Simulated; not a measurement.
# What PBEsol and r²SCAN cost for Hf6As5N

The system is a crystal of composition Hf6As5N. A relaxation of cell and atoms at the r²SCAN level (12 atoms, 6×6×6 k mesh) needed 8.6 min, on 2 threads of an Arm Neoverse V1.

Starting cell: 12 atoms, space group P-31m, edges of 6.491, 6.242 and 6.242 Å, angles of 120°, 90° and 90°, 18.25 Å³ per atom. Relaxation of cell and atoms, run with an electronic-structure code. Settings: plane waves to 500 eV with PAW; a 6×6×6 k mesh; no spin polarisation. r²SCAN took 8.6 min on 2 threads of an Arm Neoverse V1. Result: relaxed volume 18.43 Å³/atom, no gap.

Starting cell: 12 atoms, space group P-31m, edges of 6.449, 6.191 and 6.191 Å, angles of 120°, 90° and 90°, 17.84 Å³ per atom. Relaxation of cell and atoms, computed with an electronic-structure code. Settings: plane waves to 420 eV with PAW; a 6×6×6 k mesh; no spin polarisation. PBEsol took 1.8 min on 2 threads of an Intel Xeon 6975P-C (Granite Rapids). Result: relaxed volume 18.03 Å³/atom, no gap.

The r²SCAN run was launched with `dft run input.yaml --threads 2 --pin off --max-ram 5120MiB --backend cpu --events-out ev --progress --plain --runs-dir out`.

Times are wall-clock times, each measured once on a shared host, where other jobs can slow it. The times of the program are those of a development build of December 2026. Results belong to these settings; their convergence is not shown here.
